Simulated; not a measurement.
# What HF and r²SCAN cost for C3H7NSSi

C3H7NSSi (SMILES C[SiH2]C(S)C#N) has 13 atoms, and is taken here as neutral and with spin multiplicity 1. A run at the r²SCAN-D4/def2-SVP level (127 basis functions) needed 1.4 s, on 2 threads of an Intel Xeon 6975P-C (Granite Rapids). Every run below took under ten seconds.

Neighbour distances include: C–S 1.85 Å, Si–C 1.89 to 1.93 Å, C–N 1.15 Å, C–C 1.42 Å. Single points, computed with an electronic-structure code. Hardware for each run: 2 threads of an Intel Xeon 6975P-C (Granite Rapids).

| Method | Basis | Energy (hartree) | HOMO–LUMO gap (eV) | Wall time | Notes |
| --- | --- | --- | --- | --- | --- |
| r²SCAN-D4 | def2-SVP (127 functions) | −860.45064 | 5.21 | 1.4 s | no search from other starts |
| HF | STO-3G (45 functions) | −848.81218 | – | 0.18 s |  |

No cost ratio is given, since the runs differ in settings.

The r²SCAN-D4/def2-SVP run was launched with `dft run input.yaml --threads 2 --pin off --max-ram 5220MiB --events-out events.jsonl --progress --plain --runs-dir runs`.

Each time is the wall time of a single run on a host shared with other jobs, which makes it rough. The times of the program are those of a development build of December 2026. Unless noted, its times include a search for a lower state from other starts. Results belong to these settings; their convergence is not shown here.
